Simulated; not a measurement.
# The cost of calculations on C2HGeNa

C2HGeNa (SMILES [CH][C]1[Na][Ge]1) has 5 atoms, and is taken here as neutral and with spin multiplicity 3, which need not be its ground state. A run at the r²SCAN-D4/def2-SVP level (80 basis functions) finished in 11 s, on 1 thread of an Intel Xeon at 2.5 GHz (Skylake/Cascade Lake). Every run below took under a minute.

Neighbour distances include: Na–Ge 2.74 Å, Ge–C 1.90 Å, Na–C 2.78 Å, C–C 1.22 Å. Single points, run with an electronic-structure code. Settings: unrestricted. Each one ran with 1 thread of an Intel Xeon at 2.5 GHz (Skylake/Cascade Lake).

| Method | Basis | Energy (hartree) | Wall time | Notes |
| --- | --- | --- | --- | --- |
| r²SCAN-D4 | def2-SVP (80 functions) | −2315.56041 | 11 s | no search from other starts |
| HF | STO-3G (38 functions) | −2286.86323 | 2.0 s |  |

No ratio is drawn from the two times, since the runs differ in settings. ⟨S²⟩ of the unrestricted determinant reaches 2.35, against 2.00 for a pure spin state. A busy host probably lengthened the run of HF/STO-3G.

The r²SCAN-D4/def2-SVP run was launched with `dft run input.yaml --threads 1 --pin off --max-ram 2610MiB --events-out events.jsonl --progress --plain --runs-dir runs`.

Times are wall-clock times, each measured once on a shared host, where other jobs can slow it. The times of the program are those of a development build of December 2026. Unless noted, its times include a search for a lower state from other starts. Results belong to these settings; their convergence is not shown here.
